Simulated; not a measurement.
# How long does CCSD(T) take for CGaN?

CGaN has 3 atoms, and is taken here as neutral and with spin multiplicity 1. A run at the CCSD(T)/def2-QZVPP level (203 basis functions) needed 23 s, on 1 thread of an Arm Neoverse V1.

Neighbour distances: Ga–C 2.08 Å, C–N 1.16 Å. Single points, run with an electronic-structure code.

| Method | Basis | Energy (hartree) | Correlation energy (hartree) | HOMO–LUMO gap (eV) | Dipole (D) | Wall time | Hardware | Notes |
| --- | --- | --- | --- | --- | --- | --- | --- | --- |
| PBE | cc-pVDZ (55 functions) | −2017.26365 | – | 3.29 | – | 0.83 s | 1 thread, AMD EPYC 7R13 (Zen 3) |  |
| B97M-V | cc-pVDZ (55 functions) | −2017.28551 | – | – | – | 2.2 s | 1 thread, AMD EPYC 7R13 (Zen 3) |  |
| r²SCAN | cc-pVDZ (55 functions) | −2017.59292 | – | – | 3.68 | 1.8 s | 1 thread, AMD EPYC 7R13 (Zen 3) | also forces |
| HF | cc-pVDZ (55 functions) | −2015.53894 | – | – | – | 1.3 s | 1 thread, AMD EPYC 7R13 (Zen 3) | unrestricted |
| B3LYP | cc-pVDZ (55 functions) | −2017.71807 | – | – | – | 0.91 s | 1 thread, AMD EPYC 7R13 (Zen 3) |  |
| PBE0 | cc-pVDZ (55 functions) | −2017.29896 | – | 5.14 | 3.79 | 1.1 s | 1 thread, AMD EPYC 7R13 (Zen 3) | also forces |
| ωB97M-V | cc-pVDZ (55 functions) | −2017.54461 | – | 9.10 | 3.86 | 3.5 s | 1 thread, AMD EPYC 7R13 (Zen 3) | also forces |
| B2PLYP | cc-pVDZ (55 functions) | −2017.16890 | – | – | – | 1.3 s | 1 thread, AMD EPYC 7R13 (Zen 3) | 16 frozen orbitals |
| RPA@PBE | cc-pVDZ (55 functions) | −2016.00063 | −0.49431 | – | – | 1.1 s | 1 thread, AMD EPYC 7R13 (Zen 3) | 16 frozen orbitals |
| CCSD(T) | cc-pVDZ (55 functions) | −2015.88454 | −0.34559 | – | – | 1.9 s | 1 thread, AMD EPYC 7R13 (Zen 3) | 16 frozen orbitals; also forces |
| CCSD(T) | def2-QZVPP (203 functions) | −2016.07544 | −0.43289 | – | – | 23 s | 1 thread, Arm Neoverse V1 | 16 frozen orbitals |
| BCCD(T) | cc-pVDZ (55 functions) | −2015.88458 | −0.34564 | – | – | 1.2 s | 1 thread, AMD EPYC 7R13 (Zen 3) | 16 frozen orbitals |
| CCSDT(Q) | cc-pVDZ (55 functions) | −2015.88651 | −0.34757 | – | – | 7.0 s | 1 thread, AMD EPYC 7R13 (Zen 3) | 16 frozen orbitals |
| CCSDTQ | cc-pVDZ (55 functions) | −2015.88628 | −0.34734 | – | – | 18 s | 1 × NVIDIA H100 + 2 threads, AMD EPYC 7R13 (Zen 3) | 16 frozen orbitals |

At the same numerical settings on the same kind of machine, RPA@PBE/cc-pVDZ took about 0.47 times as long as B97M-V/cc-pVDZ, BCCD(T)/cc-pVDZ about 0.53 times and CCSDT(Q)/cc-pVDZ about 3.1 times. A ratio under one can come from fewer iterations or a quieter host. No ratio to B97M-V/cc-pVDZ is drawn for some of the others, because of different hardware or settings or a very short run. CCSDTQ/cc-pVDZ lies 1.74 millihartree below CCSD(T)/cc-pVDZ.

The CCSD(T)/def2-QZVPP run was launched with `dft run in.yaml --threads 1 --pin off --events-out ev --progress --plain --max-ram 2393MiB`.

Times are wall-clock times, each measured once on a host shared with other jobs, which makes it rough. Other jobs may have used the GPU too. The program was a development build of December 2026, and later builds may differ in speed. Unless noted, its times include a search for a lower state from other starts. The results hold for the settings shown, and need not be converged.
